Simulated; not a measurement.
C3H6OSi: results and run times by method

C3H6OSi (SMILES COC1=C[SiH2]1) has 11 atoms, and is taken here as neutral and with spin multiplicity 1. A geometry optimisation at the r²SCAN-D4/6-31G* level (91 basis functions) needed 38 s, on 2 threads of an Intel Xeon 6975P-C (Granite Rapids). Every run below took under a minute.

Neighbour distances at the start include: Si–C 1.74 to 1.82 Å, C–O 1.36 to 1.37 Å, C–C 1.39 Å, Si–H 1.47 to 1.48 Å. Geometry optimisations, computed with an electronic-structure code.

Method        Basis                  Energy (hartree)  Dipole (D)  Wall time  Hardware
r²SCAN-D4     6-31G* (91 functions)  −482.39667        1.52        38 s       2 threads, Intel Xeon 6975P-C (Granite Rapids)
CAM-B3LYP-D4  STO-3G (35 functions)  −476.60404        1.82        51 s       1 thread, Arm Neoverse V2

No cost ratio is given, since the runs differ in hardware and settings.

The r²SCAN-D4/6-31G* run was launched with:
    dft run input.yaml --threads 2 --pin off --max-ram 3072MiB --backend cpu --events-out ev --progress --plain --runs-dir out

Each time is the wall time of a single run on a shared host, where other jobs can slow it. The program was a development build of December 2026, and later builds may differ in speed. Unless noted, its times include a search for a lower state from other starts. The results hold for the settings shown, and need not be converged.
